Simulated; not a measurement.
# Timings for CH3OSi: PBE, CCSD(T) and more

CH3OSi has 6 atoms, and is taken here with a charge of +1 and with spin multiplicity 1. A run at the CCSD(T)/def2-TZVPP level (146 basis functions) took 12 s, on 2 threads of an Arm Neoverse V2. Every run below took under a minute.

Neighbour distances: Si–C 1.75 Å, C–O 1.48 Å, O–H 0.97 Å, C–H 1.09 Å. Single points, run with an electronic-structure code. Settings: def2-TZVPP (146 functions). Each run used 2 threads of an Arm Neoverse V2.

| Method | Energy (hartree) | Correlation energy (hartree) | HOMO–LUMO gap (eV) | Wall time | Notes |
| --- | --- | --- | --- | --- | --- |
| PBE-D4 | −403.99661 | – | – | 1.2 s |  |
| r²SCAN-D4 | −404.17695 | – | – | 2.6 s |  |
| B3LYP-D4 | −404.30103 | – | – | 1.5 s |  |
| PBE0-D4 | −404.02220 | – | 4.05 | 1.4 s |  |
| ωB97M-V | −404.21800 | – | – | 4.8 s |  |
| CCSD(T) | −403.61390 | −0.53247 | – | 12 s | 7 frozen orbitals |

At the same numerical settings on the same kind of machine, r²SCAN-D4 took about 2.1 times as long as PBE-D4, ωB97M-V about 4.0 times and CCSD(T) about 9.6 times.

The CCSD(T) run was launched with `dft run in.yaml --threads 2 --pin off --events-out ev --progress --plain --max-ram 4352MiB`.

Times are wall-clock times, each measured once on a shared host, where other jobs can slow it. The program was a development build of December 2026, and later builds may differ in speed. Unless noted, its times include a search for a lower state from other starts. The results hold for the settings shown, and need not be converged.
